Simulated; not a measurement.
# C4H3BCl2 at 2 levels of theory: results, times and hardware

C4H3BCl2 (SMILES ClC1=CC=C(Cl)B1) has 10 atoms, and is taken here as neutral and with spin multiplicity 1. A run at the r²SCAN-D4/def2-SVP level (121 basis functions) finished in 1.4 s, on 2 threads of an Intel Xeon 6975P-C (Granite Rapids). Every run below took under ten seconds.

Neighbour distances include: C–Cl 1.72 Å, C–C 1.34 to 1.48 Å, B–C 1.58 Å, C–H 1.08 Å. Single points, computed with an electronic-structure code. Each run used 2 threads of an Intel Xeon 6975P-C (Granite Rapids).

| Method | Basis | Energy (hartree) | HOMO–LUMO gap (eV) | Wall time | Notes |
| --- | --- | --- | --- | --- | --- |
| r²SCAN-D4 | def2-SVP (121 functions) | −1098.82569 | 1.24 | 1.4 s | no search from other starts |
| HF | STO-3G (46 functions) | −1084.82460 | – | 0.20 s |  |

No ratio is drawn from the two times, since the runs differ in settings.

The r²SCAN-D4/def2-SVP run was launched with `dft run input.yaml --threads 2 --pin off --max-ram 5220MiB --events-out events.jsonl --progress --plain --runs-dir runs`.

Times are wall-clock times, each measured once on a host shared with other jobs, which makes it rough. The program was a development build of December 2026, and later builds may differ in speed. Unless noted, its times include a search for a lower state from other starts. The results hold for the settings shown, and need not be converged.
